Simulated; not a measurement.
# Timings for CH5FGaSi: HF and r²SCAN

CH5FGaSi has 9 atoms, and is taken here as neutral and with spin multiplicity 2. A run at the r²SCAN-D4/def2-SVP level (103 basis functions) needed 2.1 s, on 2 threads of an Intel Xeon 6975P-C (Granite Rapids). Every run below took under ten seconds.

Neighbour distances include: Ga–Si 2.53 Å, Ga–F 1.78 Å, Si–C 1.92 Å, Ga–H 1.56 Å. Single points, computed with an electronic-structure code. Settings: unrestricted. Each run used 2 threads of an Intel Xeon 6975P-C (Granite Rapids).

| Method | Basis | Energy (hartree) | Wall time | Notes |
| --- | --- | --- | --- | --- |
| r²SCAN-D4 | def2-SVP (103 functions) | −2354.70671 | 2.1 s | no search from other starts |
| HF | STO-3G (42 functions) | −2324.89127 | 2.2 s |  |

No cost ratio is given, since the runs differ in settings. ⟨S²⟩ of the unrestricted determinant reaches 1.01, against 0.75 for a pure spin state.

The r²SCAN-D4/def2-SVP run was launched with `dft run input.yaml --threads 2 --pin off --max-ram 4350MiB --events-out events.jsonl --progress --plain --runs-dir runs`.

Times are wall-clock times, each measured once on a host shared with other jobs, which makes it rough. The program was a development build of December 2026, and later builds may differ in speed. Unless noted, its times include a search for a lower state from other starts. The results hold for the settings shown, and need not be converged.
